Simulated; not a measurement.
Timings for C4H11NSi: HF and r²SCAN

C4H11NSi (SMILES C[SiH2]NC1CC1) has 17 atoms, and is taken here as neutral and with spin multiplicity 1. A run at the r²SCAN-D4/def2-SVP level (143 basis functions) finished in 2.1 s, on 4 threads of an Arm Neoverse V1. Every run below took under ten seconds.

Neighbour distances include: Si–N 1.72 Å, Si–C 1.90 Å, C–N 1.42 Å, C–C 1.50 to 1.51 Å. Single points, run with an electronic-structure code. Each run used 4 threads of an Arm Neoverse V1.

Method     Basis                     Energy (hartree)  Wall time  Notes
r²SCAN-D4  def2-SVP (143 functions)  −502.87106        2.1 s      no search from other starts
HF         STO-3G (45 functions)     −495.36690        0.18 s

No cost ratio is given, since the runs differ in settings.

The r²SCAN-D4/def2-SVP run was launched with:
    dft run input.yaml --threads 4 --pin off --max-ram 7830MiB --events-out events.jsonl --progress --plain --runs-dir runs

Each time is the wall time of a single run on a host shared with other jobs, which makes it rough. The program was a development build of December 2026, and later builds may differ in speed. Unless noted, its times include a search for a lower state from other starts. Results belong to these settings; their convergence is not shown here.
